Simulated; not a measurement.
Timings for LaGaN2: PBE and HSE06

The system is a crystal of composition LaGaN2. A run at the HSE06 level (4 atoms, 4×4×4 k mesh) took 13 s, on 4 threads of an Arm Neoverse V2. Every run below took under a minute.

Cell: 4 atoms, space group R-3m, edges of 5.673 Å, angles of 35.5°, 13.72 Å³ per atom. Single points with forces and stress, run with an electronic-structure code. Settings: plane waves to 420 eV with PAW; no spin polarisation. Each run used 4 threads of an Arm Neoverse V2.

Method  k mesh  Gap (eV)  Pressure (GPa)  Largest force (eV/Å)  Wall time  Notes
PBE     6×6×6   0.85      2.5             0.153                 0.66 s
HSE06   4×4×4   1.69      −1.8            0.023                 13 s       also fields on a grid

No ratio is drawn from the two times, since the runs differ in settings.

The HSE06 run was launched with:
    dft run input.yaml --threads 4 --pin off --max-ram 3686MiB --backend cpu --events-out ev --progress --plain --runs-dir out

Times are wall-clock times, each measured once on a host shared with other jobs, which makes it rough. The times of the program are those of a development build of December 2026. Gaps are read on the k mesh, which can miss the band edges. Results belong to these settings; their convergence is not shown here.
